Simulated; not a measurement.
# How long does RPA@PBE take for Cr3O4?

Cr3O4 has 7 atoms, and is taken here with a charge of −1 and with spin multiplicity 2. A run at the RPA@PBE/def2-TZVPD level (304 basis functions) finished in 36 s, on 4 threads of an Arm Neoverse V1, building on an earlier run. Every run below took under five minutes.

Neighbour distances: Cr–Cr 2.53 to 2.54 Å, Cr–O 1.60 to 1.91 Å. Single points, run with an electronic-structure code. Settings: unrestricted; no search from other starts. Each one ran with 4 threads of an Arm Neoverse V1.

| Method | Basis | Energy (hartree) | Correlation energy (hartree) | Wall time | Notes |
| --- | --- | --- | --- | --- | --- |
| BLYP-D4 | def2-TZVPD (304 functions) | −3434.88417 | – | 18 s | started from an earlier run |
| PBE-D4 | def2-TZVPD (304 functions) | −3433.78159 | – | 16 s | started from an earlier run; also forces |
| B97M-V | def2-TZVPD (304 functions) | −3433.82628 | – | 55 s | started from an earlier run |
| r²SCAN-D4 | def2-TZVPD (304 functions) | −3434.50233 | – | 31 s | started from an earlier run |
| HF | STO-3G (74 functions) | −3392.44485 | – | 6.5 s |  |
| PBE0-D4 | def2-TZVPD (304 functions) | −3433.68233 | – | 30 s | started from an earlier run |
| r²SCAN0-D4 | def2-TZVPD (304 functions) | −3434.25169 | – | 50 s | started from an earlier run |
| MP2 | def2-TZVPD (304 functions) | −3431.62243 | −2.15751 | 86 s | 19 frozen orbitals; started from an earlier run |
| RPA@PBE | def2-TZVPD (304 functions) | −3432.68793 | −3.71021 | 36 s | 19 frozen orbitals; started from an earlier run |

No ratio to PBE-D4/def2-TZVPD is drawn for the higher levels, since the runs differ in settings. The highest filled level lies above zero in at least one run, where the extra charge is then held only by the finite basis. ⟨S²⟩ of the unrestricted determinant reaches 6.43, against 0.75 for a pure spin state.

The RPA@PBE/def2-TZVPD run was launched with `dft run in.yaml --threads 4 --pin off --events-out ev --progress --plain --max-ram 4787MiB`.

Each time is the wall time of a single run on a shared host, where other jobs can slow it. The program was a development build of December 2026, and later builds may differ in speed. The results hold for the settings shown, and need not be converged.
